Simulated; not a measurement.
# AlGeNHCl at 3 levels of theory: results, times and hardware

AlGeNHCl (SMILES [Cl][AlH][N+]#[Ge-]) has 5 atoms, and is taken here as neutral and with spin multiplicity 1. A run at the CCSD(T)/def2-TZVP level (159 basis functions) finished in 35 s, on 2 threads of an Arm Neoverse V1. Every run below took under a minute.

Neighbour distances: Ge–N 1.67 Å, Al–Cl 2.11 Å, Al–N 1.78 Å, Al–H 1.57 Å. Single points, run with an electronic-structure code. Hardware for each run: 2 threads of an Arm Neoverse V1.

| Method | Basis | Energy (hartree) | Correlation energy (hartree) | HOMO–LUMO gap (eV) | Dipole (D) | Wall time | Notes |
| --- | --- | --- | --- | --- | --- | --- | --- |
| PBE0 | def2-TZVPD (189 functions) | −2834.53425 | – | 5.81 | 3.17 | 7.2 s | also forces |
| CCSD(T) | def2-TZVP (159 functions) | −2832.69696 | −0.73533 | – | – | 35 s | 20 frozen orbitals |

No ratio is drawn from the two times, since the runs differ in settings.

Another geometry was used too. Neighbour distances: Ge–N 1.66 Å, Al–Cl 2.02 Å, Al–N 1.79 Å, Al–H 1.53 Å. Single point, run with an electronic-structure code. Settings: def2-SVP (87 functions); no search from other starts. r²SCAN-D4 took 1.7 s on 2 threads of an Arm Neoverse V1. Result: energy −2834.46653 hartree.

The CCSD(T)/def2-TZVP run was launched with `dft run input.yaml --threads 2 --pin off --max-ram 4350MiB --events-out events.jsonl --progress --plain --runs-dir runs`.

Each time is the wall time of a single run on a host shared with other jobs, which makes it rough. The program was a development build of December 2026, and later builds may differ in speed. Unless noted, its times include a search for a lower state from other starts. Results belong to these settings; their convergence is not shown here.
